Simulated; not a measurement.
# SrTa23O59 at 2 levels of theory: results, times and hardware

The system is a supercell of composition SrTa23O59 with a charge of +1 per cell. A run at the r²SCAN level (83 atoms, 1×1×1 k mesh) finished in 6.4 s, on one NVIDIA H100 GPU and 4 threads of an AMD EPYC 7R13 (Zen 3). Every run below took under ten seconds.

Cell: 83 atoms, edges of 13.272, 13.272 and 10.709 Å, angles of 90°, 90° and 50.9°, 17.63 Å³ per atom. Single points with forces, computed with an electronic-structure code. Settings: a 1×1×1 k mesh; spin-polarised; total moment held. Hardware for each run: one NVIDIA H100 GPU and 4 threads of an AMD EPYC 7R13 (Zen 3).
- PBEsol (plane waves to 420 eV with PAW (an earlier set); started from an earlier run): 3.5 s; gap 0.09 eV, largest force 0.021 eV/Å, net moment 2.00 μB
- r²SCAN (plane waves to 500 eV with PAW (an earlier set)): 6.4 s; gap 0.35 eV, largest force 0.858 eV/Å, net moment 2.00 μB

No ratio is drawn from the two times, since the runs differ in settings.

Each time is the wall time of a single run on a host shared with other jobs, which makes it rough. Other jobs may have used the GPU too. The program was a development build of December 2026, and later builds may differ in speed. With spin, its times can include a search for a lower state. Gaps lie between the cell's highest filled and lowest empty level on the k mesh. Results belong to these settings; their convergence is not shown here.
